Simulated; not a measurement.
How long does HSE06 take for GeSi11O24?

The system is a supercell of composition GeSi11O24 with a charge of +1 per cell. A run at the HSE06 level (36 atoms, 1×1×1 shifted k mesh) took 38 s, on 8 threads of an Intel Xeon 6975P-C (Granite Rapids), building on an earlier run. Every run below took under a minute.

Cell: 36 atoms, edges of 7.454, 7.454 and 10.042 Å, angles of 70.3°, 70.3° and 71.4°, 13.36 Å³ per atom. Single points with forces, computed with an electronic-structure code. Settings: a 1×1×1 shifted k mesh; spin-polarised; total moment held. Each one ran with 8 threads of an Intel Xeon 6975P-C (Granite Rapids).

Method  Basis                         Gap (eV)  Largest force (eV/Å)  Net moment (μB)  Wall time  Notes
PBE     PAW (an earlier set), 550 eV  0.08      0.023                 1.00             5.8 s
r²SCAN  PAW (an earlier set), 500 eV  0.09      0.400                 1.00             8.5 s
HSE06   PAW (an earlier set), 420 eV  0.43      0.484                 1.00             38 s       started from an earlier run; also populations, field gradients and analysis of states

No ratio to PBE is drawn for r²SCAN or HSE06, since the runs differ in settings. At one k point in this cell, the results of HSE06 may be off.

The HSE06 run was launched with:
    dft run input.yaml --threads 8 --pin off --max-ram 18841MiB --backend cpu --events-out ev --progress --plain --runs-dir out

Each time is the wall time of a single run on a shared host, where other jobs can slow it. The times of the program are those of a development build of December 2026. With spin, its times can include a search for a lower state. Gaps lie between the cell's highest filled and lowest empty level on the k mesh. The 1×1×1 mesh is coarse, and a denser one would cost more. The results hold for the settings shown, and need not be converged.
